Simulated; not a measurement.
# What HF and r²SCAN cost for SnSiOF2

SnSiOF2 (SMILES O=[Si](F)[Sn][F]) has 5 atoms, and is taken here as neutral and with spin multiplicity 1. A run at the r²SCAN-D4/def2-SVP level (86 basis functions) took 2.9 s, on 1 thread of an Arm Neoverse V2. Every run below took under ten seconds.

Neighbour distances: Sn–Si 2.68 Å, Sn–F 2.04 Å, Si–F 1.65 Å, Si–O 1.51 Å. Single points, computed with an electronic-structure code. Each run used 1 thread of an Arm Neoverse V2.

| Method | Basis | Energy (hartree) | HOMO–LUMO gap (eV) | Wall time | Notes |
| --- | --- | --- | --- | --- | --- |
| r²SCAN-D4 | def2-SVP (86 functions) | −778.41296 | 2.00 | 2.9 s | no search from other starts; core potential |
| HF | STO-3G (51 functions) | −6518.73805 | – | 0.72 s |  |

No ratio is drawn from the two times, since the runs differ in settings.

The r²SCAN-D4/def2-SVP run was launched with `dft run input.yaml --threads 1 --pin off --max-ram 2610MiB --events-out events.jsonl --progress --plain --runs-dir runs`.

Times are wall-clock times, each measured once on a host shared with other jobs, which makes it rough. The program was a development build of December 2026, and later builds may differ in speed. Unless noted, its times include a search for a lower state from other starts. Results belong to these settings; their convergence is not shown here.
